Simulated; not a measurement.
# What PBE and RPA@PBE cost for Hf4

Hf4 has 4 atoms, and is taken here with a charge of +1 and with spin multiplicity 2. A run at the RPA@PBE/def2-TZVP level (160 basis functions) took 16 s, on 4 threads of an Arm Neoverse V2, building on an earlier run. Every run below took under five minutes.

Neighbour distances: Hf–Hf 2.77 to 2.83 Å. Single points, run with an electronic-structure code. Settings: def2-TZVP (160 functions); unrestricted; no search from other starts; core potential; started from an earlier run. Hardware for each run: 4 threads of an Arm Neoverse V2.

| Method | Energy (hartree) | Correlation energy (hartree) | Wall time | Notes |
| --- | --- | --- | --- | --- |
| BLYP-D4 | −191.55586 | – | 21 s |  |
| PBE-D4 | −191.73591 | – | 20 s |  |
| r²SCAN-D4 | −191.69372 | – | 62 s | also forces |
| B3LYP-D4 | −191.65787 | – | 25 s |  |
| HSE06-D4 | −191.55623 | – | 22 s |  |
| PBE0-D4 | −191.55677 | – | 30 s |  |
| MP2 | −190.46361 | −1.07631 | 15 s | no frozen orbitals |
| RPA@PBE | −190.95718 | −1.70018 | 16 s | no frozen orbitals |

No ratio to PBE-D4 is drawn for the higher levels, because of different settings or a start from an earlier run. ⟨S²⟩ of the unrestricted determinant reaches 4.18, against 0.75 for a pure spin state.

The RPA@PBE run was launched with `dft run in.yaml --threads 4 --pin off --events-out ev --progress --plain --max-ram 3916MiB`.

Times are wall-clock times, each measured once on a shared host, where other jobs can slow it. The program was a development build of December 2026, and later builds may differ in speed. The results hold for the settings shown, and need not be converged.
